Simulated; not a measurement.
# C2H6OSSi at 2 levels of theory: results, times and hardware

C2H6OSSi has 11 atoms, and is taken here with a charge of −1 and with spin multiplicity 2. A run at the r²SCAN50/cc-pVTZ level (242 basis functions) took 17 s, on 4 threads of an Arm Neoverse V1. Every run below took under five minutes.

Neighbour distances include: C–S 1.75 Å, Si–C 1.89 Å, C–O 1.36 Å, C–C 1.34 Å. Single point with forces, run with an electronic-structure code. Settings: def2-mTZVPP (146 functions); restricted open-shell. B97M-V took 71 s on 4 threads of an Arm Neoverse V1. Result: energy −842.50972 hartree.

Another geometry was used too. Neighbour distances include: C–S 1.84 Å, Si–C 1.99 Å, C–O 1.42 Å, C–C 1.41 Å. The geometry need not be a minimum. Single point with forces, computed with an electronic-structure code. Settings: cc-pVTZ (242 functions); unrestricted. r²SCAN50 took 17 s on 4 threads of an Arm Neoverse V1. Result: energy −842.52161 hartree.

The r²SCAN50/cc-pVTZ run was launched with `dft run in.yaml --threads 4 --pin off --events-out ev --progress --plain --max-ram 10444MiB`.

Each time is the wall time of a single run on a shared host, where other jobs can slow it. The times of the program are those of a development build of December 2026. Unless noted, its times include a search for a lower state from other starts. The results hold for the settings shown, and need not be converged.
